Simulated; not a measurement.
# The cost of calculations on C2H7Bi

C2H7Bi has 10 atoms, and is taken here with a charge of +1 and with spin multiplicity 2. A run at the PBE0-D4/def2-TZVP level (154 basis functions) needed 2.8 s, on 4 threads of an Arm Neoverse V1, building on an earlier run. Every run below took under ten seconds.

Neighbour distances: C–Bi 2.28 Å, Bi–H 1.80 Å, C–H 1.10 Å. Single points, computed with an electronic-structure code. Settings: def2-TZVP (154 functions); unrestricted; no search from other starts; core potential; started from an earlier run. Each one ran with 4 threads of an Arm Neoverse V1.
- PBE-D4: 2.0 s; energy −294.66019 hartree
- r²SCAN-D4: 4.9 s; energy −294.79354 hartree
- PBE0-D4: 2.8 s; energy −294.64575 hartree

No ratio to PBE-D4 is drawn for r²SCAN-D4 or PBE0-D4, because of a start from an earlier run.

The PBE0-D4 run was launched with `dft run in.yaml --threads 4 --pin off --events-out ev --progress --plain --max-ram 3916MiB`.

Each time is the wall time of a single run on a host shared with other jobs, which makes it rough. The times of the program are those of a development build of December 2026. Results belong to these settings; their convergence is not shown here.
